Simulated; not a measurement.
# The cost of calculations on C3H7Cl

C3H7Cl has 11 atoms, and is taken here with a charge of −1 and with spin multiplicity 2. A run at the PBE0/def2-TZVPD level (220 basis functions) took 9.3 s, on 2 threads of an Intel Xeon 6975P-C (Granite Rapids).

Neighbour distances: C–Cl 1.83 Å, C–C 1.52 Å, C–H 1.11 Å. Single point, computed with an electronic-structure code. Settings: def2-TZVPD (220 functions); unrestricted; no search from other starts. PBE0 took 9.3 s on 2 threads of an Intel Xeon 6975P-C (Granite Rapids). Result: energy −578.45502 hartree.

Another geometry was used too. Neighbour distances: C–Cl 1.80 Å, C–C 1.51 Å, C–H 1.09 Å. Single point, run with an electronic-structure code. Settings: aug-cc-pVTZ (349 functions); unrestricted. SVWN5 took 46 s on 4 threads of an Arm Neoverse V1. Result: energy −576.18315 hartree.

The PBE0/def2-TZVPD run was launched with `dft run input.yaml --threads 2 --pin off --max-ram 5220MiB --events-out events.jsonl --progress --plain --runs-dir runs`.

Each time is the wall time of a single run on a shared host, where other jobs can slow it. The times of the program are those of a development build of December 2026. Unless noted, its times include a search for a lower state from other starts. Results belong to these settings; their convergence is not shown here.
